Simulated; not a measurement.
# Au4H4: results and run times by method

Au4H4 has 8 atoms, and is taken here with a charge of +1 and with spin multiplicity 2. A run at the PBE0-D4/def2-TZVP level (184 basis functions) finished in 23 s, on 4 threads of an Arm Neoverse V1, building on an earlier run.

Neighbour distances: Au–Au 2.71 Å, Au–H 1.79 to 1.80 Å. Single points, computed with an electronic-structure code. Settings: def2-TZVP (184 functions); unrestricted; no search from other starts; core potential; started from an earlier run. Each run used 4 threads of an Arm Neoverse V1.
- PBE-D4: 16 s; energy −545.28464 hartree
- r²SCAN-D4: 36 s; energy −545.35415 hartree
- PBE0-D4: 23 s; energy −545.08853 hartree

No ratio to PBE-D4 is drawn for r²SCAN-D4 or PBE0-D4, because of a start from an earlier run.

The PBE0-D4 run was launched with `dft run in.yaml --threads 4 --pin off --events-out ev --progress --plain --max-ram 3916MiB`.

Times are wall-clock times, each measured once on a host shared with other jobs, which makes it rough. The program was a development build of December 2026, and later builds may differ in speed. The results hold for the settings shown, and need not be converged.
